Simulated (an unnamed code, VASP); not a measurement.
# Ga5Al5As10: results and run times by method

The system is an interface cell of composition Ga5Al5As10. A run at the HSE06 level (20 atoms, 4×4×1 k mesh) took 26 s in the unnamed code, on one NVIDIA GB300 GPU and 8 threads of an Arm Neoverse V2.

Cell: 20 atoms, edges of 4.002, 4.002 and 28.335 Å, angles of 90°. Single points with forces, populations and analysis of states, run with the unnamed code. Settings: a 4×4×1 k mesh; no spin polarisation. Each one ran with one NVIDIA GB300 GPU and 8 threads of an Arm Neoverse V2.
- r²SCAN (plane waves to 500 eV with PAW): 3.1 s; gap 1.55 eV, largest force 0.048 eV/Å
- HSE06 (plane waves to 420 eV with PAW): 26 s; gap 1.86 eV, largest force 0.067 eV/Å

No ratio is drawn from the two times, since the runs differ in settings.

The cell is the same as above. Single points with forces and stress, computed with VASP 6.6.1. Settings: no spin polarisation.
- PBEsol (plane waves to 400 eV with PAW (Al, As, Ga_d); 6×6×1 mesh): gap 1.01 eV, largest force 0.008 eV/Å
- r²SCAN (plane waves to 440 eV with PAW (Al, As, Ga_d); 4×4×1 mesh): gap 1.54 eV, largest force 0.070 eV/Å

The HSE06 run was launched with `dft run in.yaml --threads 8 --pin off --max-ram 118750MiB --runs-dir r --events-out ev --progress --plain --backend cuda --devices 0,`.

Times are wall-clock times, each measured once on a shared host, where other jobs can slow it. Other jobs may have used the GPU too. The unnamed code was a development build of December 2026, and later builds may differ in speed. Gaps lie between the cell's highest filled and lowest empty level on the k mesh. The results hold for the settings shown, and need not be converged.
